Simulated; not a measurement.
# What PBE and CCSD(T) cost for Mg2Se2

Mg2Se2 has 4 atoms, and is taken here with a charge of −1 and with spin multiplicity 4, which need not be its ground state. A run at the CCSD(T)/def2-SVPD level (124 basis functions) needed 39 s, on 4 threads of an Arm Neoverse V1, building on an earlier run.

Neighbour distances: Mg–Se 2.57 Å, Mg–Mg 3.39 Å. Single points, computed with an electronic-structure code. Settings: unrestricted; no search from other starts. Each run used 4 threads of an Arm Neoverse V1.

| Method | Basis | Energy (hartree) | Correlation energy (hartree) | Wall time | Notes |
| --- | --- | --- | --- | --- | --- |
| BLYP-D4 | def2-TZVPD (184 functions) | −5203.51190 | – | 5.5 s | started from an earlier run |
| PBE-D4 | def2-TZVPD (184 functions) | −5202.46289 | – | 4.5 s | started from an earlier run |
| r²SCAN-D4 | def2-TZVPD (184 functions) | −5203.35703 | – | 12 s | started from an earlier run |
| HF | STO-3G (54 functions) | −5141.20692 | – | 0.50 s |  |
| PBE0-D4 | def2-TZVPD (184 functions) | −5202.65131 | – | 7.5 s | started from an earlier run |
| r²SCANh-D4 | def2-TZVPD (184 functions) | −5203.34616 | – | 13 s | started from an earlier run |
| ωB97X-V | def2-TZVPD (184 functions) | −5202.89134 | – | 20 s | started from an earlier run |
| PBE-QIDH | def2-TZVPD (184 functions) | −5201.93921 | – | 13 s | 20 frozen orbitals; started from an earlier run |
| MP2 | def2-TZVPD (184 functions) | −5199.97463 | −0.90009 | 13 s | 20 frozen orbitals; started from an earlier run |
| RPA@PBE | def2-TZVPD (184 functions) | −5200.40319 | −1.38600 | 7.5 s | 20 frozen orbitals; started from an earlier run |
| CCSD(T) | def2-SVPD (124 functions) | −5198.89748 | −0.55495 | 39 s | 20 frozen orbitals; started from an earlier run |

No ratio to PBE-D4/def2-TZVPD is drawn for the higher levels, because of different settings or a start from an earlier run. The highest filled level lies above zero in at least one run, where the extra charge is then held only by the finite basis.

The CCSD(T)/def2-SVPD run was launched with `dft run in.yaml --threads 4 --pin off --events-out ev --progress --plain --max-ram 3916MiB`.

Each time is the wall time of a single run on a host shared with other jobs, which makes it rough. The program was a development build of December 2026, and later builds may differ in speed. Results belong to these settings; their convergence is not shown here.
